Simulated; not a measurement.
# Ba3ZrSe3: results and run times by method

The system is a crystal of composition Ba3ZrSe3. A run at the r²SCAN level (7 atoms, 8×4×4 k mesh) took 93 s, on 1 thread of an Intel Xeon Platinum 8259CL (Cascade Lake).

Starting cell: 7 atoms, space group Pmmm, edges of 4.714, 6.137 and 8.430 Å, angles of 90°, 34.84 Å³ per atom. Relaxation of cell and atoms, computed with an electronic-structure code. Settings: plane waves to 420 eV with PAW; a 4×3×2 k mesh; no spin polarisation. PBE took 2.0 min on 1 thread of an Intel Xeon Platinum 8259CL (Cascade Lake). Result: relaxed volume 46.90 Å³/atom, no gap.

Another cell: 7 atoms, space group Pmmm, edges of 4.221, 7.166 and 8.362 Å, angles of 90°, 36.14 Å³ per atom. Single point with forces and stress, run with an electronic-structure code. Settings: plane waves to 500 eV with PAW; an 8×4×4 k mesh; no spin polarisation. r²SCAN took 93 s on 1 thread of an Intel Xeon Platinum 8259CL (Cascade Lake). Result: no gap, pressure −0.1 GPa, largest force 0.051 eV/Å.

The r²SCAN run was launched with `dft run input.yaml --threads 1 --pin off --max-ram 2560MiB --backend cpu --events-out ev --progress --plain --runs-dir out`.

Each time is the wall time of a single run on a shared host, where other jobs can slow it. The program was a development build of December 2026, and later builds may differ in speed. The results hold for the settings shown, and need not be converged.
